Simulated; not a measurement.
# TiCu2P2: results and run times by method

The system is a crystal of composition TiCu2P2. A run at the r²SCAN level (5 atoms, 12×12×6 k mesh) took 2.8 min, on 1 thread of an Intel Xeon 6975P-C (Granite Rapids). Every run below took under five minutes.

Cell: 5 atoms, space group Pmm2, edges of 3.433, 3.469 and 6.115 Å, angles of 90°, 14.56 Å³ per atom. Single points with forces, stress, bands on a path, DOS, Bader charges and populations, run with an electronic-structure code. Settings: a 12×12×6 k mesh; no spin polarisation. Hardware for each run: 1 thread of an Intel Xeon 6975P-C (Granite Rapids).

| Method | Basis | Gap (eV) | Pressure (GPa) | Largest force (eV/Å) | Wall time | Notes |
| --- | --- | --- | --- | --- | --- | --- |
| PBE | PAW, 420 eV | none | 0.0 | 0.007 | 96 s |  |
| r²SCAN | PAW, 500 eV | none | −2.0 | 0.065 | 2.8 min | also fields on a grid |

No cost ratio is given, since the runs differ in settings.

The r²SCAN run was launched with `dft run input.yaml --threads 1 --pin off --max-ram 2560MiB --backend cpu --events-out ev --progress --plain --runs-dir out`.

Times are wall-clock times, each measured once on a host shared with other jobs, which makes it rough. The times of the program are those of a development build of December 2026. The results hold for the settings shown, and need not be converged.
